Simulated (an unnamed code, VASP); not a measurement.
# What r²SCAN cost for TlGaF6

The system is a crystal of composition TlGaF6. A relaxation of cell and atoms at the r²SCAN+rVV10 level (8 atoms, 6×6×4 k mesh) finished in 11 s in the unnamed code, on 4 threads of an Intel Xeon 6975P-C (Granite Rapids).

Starting cell: 8 atoms, space group P4/mmm, edges of 3.535, 3.535 and 6.201 Å, angles of 90°, 9.69 Å³ per atom. Relaxation of cell and atoms, computed with the unnamed code. Settings: plane waves to 500 eV with PAW; a 6×6×4 k mesh; no spin polarisation. r²SCAN+rVV10 took 11 s on 4 threads of an Intel Xeon 6975P-C (Granite Rapids). Result: relaxed volume 9.49 Å³/atom, no gap.

The cell is the same as at the start above. Single point with forces, stress and fields on a grid, run with VASP 6.6.1. Settings: plane waves to 600 eV with PAW (F, Ga_d, Tl_d); a 6×6×4 k mesh; no spin polarisation; PBEsol. Result: no gap, pressure −0.2 GPa.

The r²SCAN+rVV10 run was launched with `dft run input.yaml --threads 4 --pin off --max-ram 4608MiB --backend cpu --events-out ev --progress --plain --runs-dir out`.

Times are wall-clock times, each measured once on a shared host, where other jobs can slow it. The unnamed code was a development build of December 2026, and later builds may differ in speed. Results belong to these settings; their convergence is not shown here.
